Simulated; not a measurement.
# What HF and r²SCAN cost for LiAlOCl

LiAlOCl (SMILES [O][Al+][Li-][Cl]) has 4 atoms, and is taken here as neutral and with spin multiplicity 2. A run at the r²SCAN-D4/def2-SVP level (59 basis functions) needed 9.6 s, on 1 thread of an Intel Xeon at 2.5 GHz (Skylake/Cascade Lake). Every run below took under ten seconds.

Neighbour distances: Al–O 1.57 Å, Li–Cl 2.00 Å, Li–Al 2.58 Å. Single points, computed with an electronic-structure code. Settings: unrestricted. Each run used 1 thread of an Intel Xeon at 2.5 GHz (Skylake/Cascade Lake).

| Method | Basis | Energy (hartree) | Wall time | Notes |
| --- | --- | --- | --- | --- |
| r²SCAN-D4 | def2-SVP (59 functions) | −785.00317 | 9.6 s | no search from other starts |
| HF | STO-3G (28 functions) | −774.89595 | 4.8 s |  |

No cost ratio is given, since the runs differ in settings.

The r²SCAN-D4/def2-SVP run was launched with `dft run input.yaml --threads 1 --pin off --max-ram 2610MiB --events-out events.jsonl --progress --plain --runs-dir runs`.

Times are wall-clock times, each measured once on a host shared with other jobs, which makes it rough. The program was a development build of December 2026, and later builds may differ in speed. Unless noted, its times include a search for a lower state from other starts. Results belong to these settings; their convergence is not shown here.
